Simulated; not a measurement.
# C3H6AlLi at 2 levels of theory: results, times and hardware

C3H6AlLi has 11 atoms, and is taken here as neutral and with spin multiplicity 1. A run at the r²SCAN-D4/def2-SVP level (99 basis functions) took 6.0 s, on 2 threads of an AMD EPYC (Zen 3). Every run below took under ten seconds.

Neighbour distances include: Al–C 1.98 to 2.05 Å, Li–Al 2.61 Å, C–C 1.30 to 1.78 Å, Li–C 2.01 Å. No bond of normal length joins C3H5AlLi and H, which come within 0.88 Å. Single points, run with an electronic-structure code. Each one ran with 2 threads of an AMD EPYC (Zen 3).

| Method | Basis | Energy (hartree) | Wall time | Notes |
| --- | --- | --- | --- | --- |
| r²SCAN-D4 | def2-SVP (99 functions) | −367.44328 | 6.0 s | no search from other starts |
| HF | STO-3G (35 functions) | −361.80597 | 0.88 s |  |

No ratio is drawn from the two times, since the runs differ in settings.

The r²SCAN-D4/def2-SVP run was launched with `dft run input.yaml --threads 2 --pin off --max-ram 4350MiB --events-out events.jsonl --progress --plain --runs-dir runs`.

Each time is the wall time of a single run on a host shared with other jobs, which makes it rough. The program was a development build of December 2026, and later builds may differ in speed. Unless noted, its times include a search for a lower state from other starts. The results hold for the settings shown, and need not be converged.
